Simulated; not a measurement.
BSnH2Cl at 3 levels of theory: results, times and hardware

BSnH2Cl has 5 atoms, and is taken here as neutral and with spin multiplicity 1. A run at the CCSD(T)/def2-TZVPP level (151 basis functions) finished in 78 s, on 1 thread of an Intel Xeon at 2.5 GHz (Skylake/Cascade Lake). Every run below took under five minutes.

Neighbour distances: Sn–Cl 2.55 Å, B–Sn 2.25 Å, B–Cl 2.04 Å, B–H 1.21 Å. Single points, computed with an electronic-structure code. Settings: core potential. Each run used 1 thread of an Intel Xeon at 2.5 GHz (Skylake/Cascade Lake).

Method   Basis                       Energy (hartree)  Correlation energy (hartree)  HOMO–LUMO gap (eV)  Dipole (D)  Wall time  Notes
PBE0     def2-TZVPD (157 functions)  −700.39945        –                             2.91                3.06        13 s       also forces
CCSD(T)  def2-TZVPP (151 functions)  −699.37593        −0.65515                      –                   –           78 s       10 frozen orbitals

No ratio is drawn from the two times, since the runs differ in settings.

Another geometry was used too. Neighbour distances: Sn–Cl 2.44 Å, B–Sn 2.27 Å, B–Cl 1.99 Å, B–H 1.18 Å. Single point, run with an electronic-structure code. Settings: def2-SVP (68 functions); no search from other starts; core potential. r²SCAN-D4 took 3.3 s on 1 thread of an Intel Xeon at 2.5 GHz (Skylake/Cascade Lake). Result: energy −700.41618 hartree, HOMO–LUMO gap 1.57 eV.

The CCSD(T)/def2-TZVPP run was launched with:
    dft run input.yaml --threads 1 --pin off --max-ram 2610MiB --events-out events.jsonl --progress --plain --runs-dir runs

Each time is the wall time of a single run on a host shared with other jobs, which makes it rough. The program was a development build of December 2026, and later builds may differ in speed. Unless noted, its times include a search for a lower state from other starts. The results hold for the settings shown, and need not be converged.
